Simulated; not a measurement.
# InGaN2H5 at 2 levels of theory: results, times and hardware

InGaN2H5 has 9 atoms, and is taken here with a charge of +1 and with spin multiplicity 1. A run at the r²SCAN-D4/def2-SVP level (111 basis functions) took 1.9 s, on 2 threads of an Intel Xeon Platinum 8259CL (Cascade Lake). Every run below took under ten seconds.

Neighbour distances: In–N 2.66 Å, Ga–N 1.78 Å, Ga–H 1.57 Å, N–H 1.02 to 1.03 Å. No bond of normal length joins InGaNH2 and NH3, which come within 2.70 Å. Single points, computed with an electronic-structure code. Each run used 2 threads of an Intel Xeon Platinum 8259CL (Cascade Lake).

| Method | Basis | Energy (hartree) | HOMO–LUMO gap (eV) | Wall time | Notes |
| --- | --- | --- | --- | --- | --- |
| r²SCAN-D4 | def2-SVP (111 functions) | −2226.95215 | 3.86 | 1.9 s | no search from other starts; core potential |
| HF | STO-3G (60 functions) | −7693.97811 | – | 0.92 s |  |

No ratio is drawn from the two times, since the runs differ in settings.

The r²SCAN-D4/def2-SVP run was launched with `dft run input.yaml --threads 2 --pin off --max-ram 4350MiB --events-out events.jsonl --progress --plain --runs-dir runs`.

Each time is the wall time of a single run on a shared host, where other jobs can slow it. The times of the program are those of a development build of December 2026. Unless noted, its times include a search for a lower state from other starts. Results belong to these settings; their convergence is not shown here.
